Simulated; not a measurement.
# CH4BNSi: results and run times by method

CH4BNSi has 8 atoms, and is taken here as neutral and with spin multiplicity 1. A run at the CCSD(T)/def2-TZVPP level (191 basis functions) finished in 59 s, on 2 threads of an Intel Xeon Platinum 8259CL (Cascade Lake).

Neighbour distances include: Si–N 1.72 Å, C–N 1.18 Å, B–C 1.47 Å, Si–H 1.49 Å. Single points, computed with an electronic-structure code. Settings: def2-TZVPP (191 functions). Hardware for each run: 2 threads of an Intel Xeon Platinum 8259CL (Cascade Lake).

| Method | Energy (hartree) | Correlation energy (hartree) | HOMO–LUMO gap (eV) | Wall time | Notes |
| --- | --- | --- | --- | --- | --- |
| PBE-D4 | −409.29225 | – | – | 3.0 s |  |
| r²SCAN-D4 | −409.49511 | – | – | 4.8 s |  |
| B3LYP-D4 | −409.63353 | – | – | 4.2 s |  |
| PBE0-D4 | −409.31635 | – | 2.82 | 4.0 s |  |
| ωB97M-V | −409.50371 | – | – | 11 s |  |
| CCSD(T) | −408.87268 | −0.64477 | – | 59 s | 8 frozen orbitals |

On like hardware and at like settings, r²SCAN-D4 took about 1.6 times as long as PBE-D4, ωB97M-V about 3.6 times and CCSD(T) about 20 times.

The CCSD(T) run was launched with `dft run in.yaml --threads 2 --pin off --events-out ev --progress --plain --max-ram 4352MiB`.

Each time is the wall time of a single run on a host shared with other jobs, which makes it rough. The program was a development build of December 2026, and later builds may differ in speed. Unless noted, its times include a search for a lower state from other starts. The results hold for the settings shown, and need not be converged.
